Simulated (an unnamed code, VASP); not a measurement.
# Al13B3N16 at 2 levels of theory: results, times and hardware

The system is a periodic cell of composition Al13B3N16. A run at the r²SCAN level (96 atoms, 1×1×1 shifted k mesh) needed 65 min in VASP, with 1 MPI rank on an AMD EPYC 9R45 (Zen 5).

Cell: 96 atoms, space group P1, edges of 9.047, 10.439 and 9.663 Å, angles of 90°, 9.51 Å³ per atom. Single points with forces and stress, run with VASP 6.6.1. Settings: plane waves to 520 eV with PAW (Al, B, N); a 1×1×1 shifted k mesh; no spin polarisation; symmetry off.

| Method | Gap (eV) | Pressure (GPa) | Largest force (eV/Å) | Wall time | Hardware |
| --- | --- | --- | --- | --- | --- |
| PBEsol | 4.71 | 0.0 | 0.028 | 26 min | 1 MPI rank, Intel Xeon Platinum 8375C (Ice Lake) |
| r²SCAN | 5.42 | −1.1 | 0.376 | 65 min | 1 MPI rank, AMD EPYC 9R45 (Zen 5) |

No ratio is drawn from the two times, since the runs differ in hardware and settings. From PBEsol to r²SCAN the gap goes from 4.71 to 5.42 eV. The time of r²SCAN includes a first step with PBE, which took 17 min.

The cell is the same as above. Single point with forces, populations and analysis of states, computed with the unnamed code. Settings: plane waves to 500 eV with PAW; a 1×1×1 shifted k mesh; no spin polarisation; symmetry off. r²SCAN result: gap 5.42 eV, largest force 0.321 eV/Å.

Each step of the r²SCAN (VASP) run was launched with `mpirun -np 1 vasp_std > vasp.out`.

Times are wall-clock times, each measured once on a shared host, where other jobs can slow it. Gaps are read on the k mesh, which can miss the band edges. Results belong to these settings; their convergence is not shown here.
